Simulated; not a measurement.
# The cost of calculations on C4H7ClN2Si

C4H7ClN2Si (SMILES ClC[SiH2]n1ccnc1) has 15 atoms, and is taken here as neutral and with spin multiplicity 1. A run at the CCSD(T)/def2-SVP level (155 basis functions) finished in 44 s, on 4 threads of an Arm Neoverse V1. Every run below took under a minute.

Neighbour distances include: C–Cl 1.81 Å, Si–N 1.78 Å, Si–C 1.89 Å, C–N 1.31 to 1.39 Å. Single points, run with an electronic-structure code. Each one ran with 4 threads of an Arm Neoverse V1.
- MP2 (def2-TZVPP, 368 functions; 16 frozen orbitals): 13 s; energy −1014.37288 hartree, correlation energy −1.35715 hartree
- CCSD(T) (def2-SVP, 155 functions; 16 frozen orbitals): 44 s; energy −1013.64433 hartree, correlation energy −1.18871 hartree

No ratio is drawn from the two times, since the runs differ in settings.

Another geometry was used too. Neighbour distances include: C–Cl 1.79 Å, Si–N 1.75 Å, Si–C 1.91 Å, C–N 1.29 to 1.38 Å. Single point, run with an electronic-structure code. Settings: def2-SVP (155 functions); no search from other starts. r²SCAN-D4 took 2.4 s on 4 threads of an Arm Neoverse V1. Result: energy −1015.21055 hartree.

The CCSD(T)/def2-SVP run was launched with `dft run input.yaml --threads 4 --pin off --max-ram 7830MiB --events-out events.jsonl --progress --plain --runs-dir runs`.

Times are wall-clock times, each measured once on a shared host, where other jobs can slow it. The times of the program are those of a development build of December 2026. Unless noted, its times include a search for a lower state from other starts. Results belong to these settings; their convergence is not shown here.
